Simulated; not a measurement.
# AlH2OF: results and run times by method

AlH2OF has 5 atoms, and is taken here as neutral and with spin multiplicity 1. A geometry optimisation at the r²SCANh/cc-pVDZ level (56 basis functions) needed 28 s, on 1 thread of an Arm Neoverse V1. Every run below took under a minute.

Neighbour distances at the start: Al–F 1.72 Å, O–H 0.98 to 0.99 Å. No bond of normal length joins AlF and H2O, which come within 2.54 Å. Geometry optimisation, computed with an electronic-structure code. Settings: cc-pVDZ (56 functions). r²SCANh took 28 s on 1 thread of an Arm Neoverse V1. Result: energy −418.65137 hartree, dipole 3.74 D.

Neighbour distances at the start: Al–F 1.69 Å, O–H 0.98 to 0.99 Å. No bond of normal length joins AlF and H2O, which come within 2.77 Å. Geometry optimisation, computed with an electronic-structure code. Settings: def2-SVP (56 functions). PBE-D4 took 17 s on 1 thread of an Arm Neoverse V1. Result: energy −418.23845 hartree, dipole 3.30 D.

The r²SCANh/cc-pVDZ run was launched with `dft run input.yaml --threads 1 --pin off --max-ram 2048MiB --backend cpu --events-out ev --progress --plain --runs-dir out`.

Times are wall-clock times, each measured once on a shared host, where other jobs can slow it. The times of the program are those of a development build of December 2026. Unless noted, its times include a search for a lower state from other starts. Results belong to these settings; their convergence is not shown here.
